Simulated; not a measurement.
C2H8GaNO2 at 11 levels of theory: results, times and hardware

C2H8GaNO2 (SMILES C[N](C)[Ga]([OH])[OH]) has 14 atoms, and is taken here as neutral and with spin multiplicity 1. A run at the CCSD(T)/def2-SVP level (142 basis functions) needed 37 s, on 4 threads of an Arm Neoverse V1.

Neighbour distances include: Ga–O 1.78 Å, Ga–N 1.81 Å, C–N 1.44 Å, O–H 0.96 Å. Single points, computed with an electronic-structure code. Hardware for each run: 4 threads of an Arm Neoverse V1.

Method        Basis                       Energy (hartree)  Correlation energy (hartree)  HOMO–LUMO gap (eV)  Dipole (D)  Wall time  Notes
LDA           def2-TZVPP (315 functions)  −2205.96686       –                             3.61                –           3.0 s
BLYP-D4       def2-TZVPP (315 functions)  −2211.27587       –                             3.63                –           4.1 s
B97M-V        def2-TZVPP (315 functions)  −2210.84533       –                             4.17                –           19 s
r²SCAN-D4     def2-TZVPP (315 functions)  −2211.11260       –                             4.33                1.81        9.5 s      also forces
CAM-B3LYP-D4  def2-TZVPP (315 functions)  −2211.28676       –                             8.25                –           7.5 s
HSE06-D4      def2-TZVPP (315 functions)  −2210.69004       –                             5.19                –           7.5 s
PBE0-D4       def2-TZVPP (315 functions)  −2210.70550       –                             5.97                –           6.5 s
PBE-QIDH      def2-TZVPP (315 functions)  −2210.32849       –                             –                   –           13 s       14 frozen orbitals
MP2           def2-TZVPP (315 functions)  −2209.28574       −1.27792                      –                   –           8.0 s      14 frozen orbitals
RPA@PBE       def2-TZVPP (315 functions)  −2209.91879       −1.99845                      –                   –           16 s       14 frozen orbitals
CCSD(T)       def2-SVP (142 functions)    −2208.52717       −1.11261                      –                   –           37 s       14 frozen orbitals

At the same numerical settings on the same kind of machine, PBE-QIDH/def2-TZVPP took about 4.2 times as long as LDA/def2-TZVPP, MP2/def2-TZVPP about 2.7 times and RPA@PBE/def2-TZVPP about 5.4 times. No ratio to LDA/def2-TZVPP is drawn for r²SCAN-D4/def2-TZVPP or CCSD(T)/def2-SVP, since the runs differ in settings.

The CCSD(T)/def2-SVP run was launched with:
    dft run in.yaml --threads 4 --pin off --events-out ev --progress --plain --max-ram 11315MiB

Times are wall-clock times, each measured once on a shared host, where other jobs can slow it. The times of the program are those of a development build of December 2026. Unless noted, its times include a search for a lower state from other starts. The results hold for the settings shown, and need not be converged.
